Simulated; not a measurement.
# Timings for CH3OTe: PBE, CCSD(T) and more

CH3OTe has 6 atoms, and is taken here with a charge of +1 and with spin multiplicity 1. A run at the CCSD(T)/def2-TZVPP level (154 basis functions) took 41 s, on 2 threads of an Arm Neoverse V1.

Neighbour distances include: Te–O 1.91 Å, C–Te 2.06 Å, Te–H 1.68 Å, O–H 0.97 Å. Single points, computed with an electronic-structure code. Settings: def2-TZVPP (154 functions); core potential. Each one ran with 2 threads of an Arm Neoverse V1.

| Method | Energy (hartree) | Correlation energy (hartree) | HOMO–LUMO gap (eV) | Wall time | Notes |
| --- | --- | --- | --- | --- | --- |
| PBE-D4 | −382.60913 | – | – | 1.6 s |  |
| r²SCAN-D4 | −382.78171 | – | – | 2.9 s |  |
| B3LYP-D4 | −382.83615 | – | – | 2.1 s |  |
| PBE0-D4 | −382.61848 | – | 3.68 | 2.0 s |  |
| ωB97M-V | −382.66395 | – | – | 7.5 s |  |
| CCSD(T) | −381.94707 | −0.86521 | – | 41 s | 6 frozen orbitals |

At the same numerical settings on the same kind of machine, r²SCAN-D4 took about 1.9 times as long as PBE-D4, ωB97M-V about 4.8 times and CCSD(T) about 26 times.

The CCSD(T) run was launched with `dft run in.yaml --threads 2 --pin off --events-out ev --progress --plain --max-ram 4352MiB`.

Times are wall-clock times, each measured once on a host shared with other jobs, which makes it rough. The program was a development build of December 2026, and later builds may differ in speed. Unless noted, its times include a search for a lower state from other starts. Results belong to these settings; their convergence is not shown here.
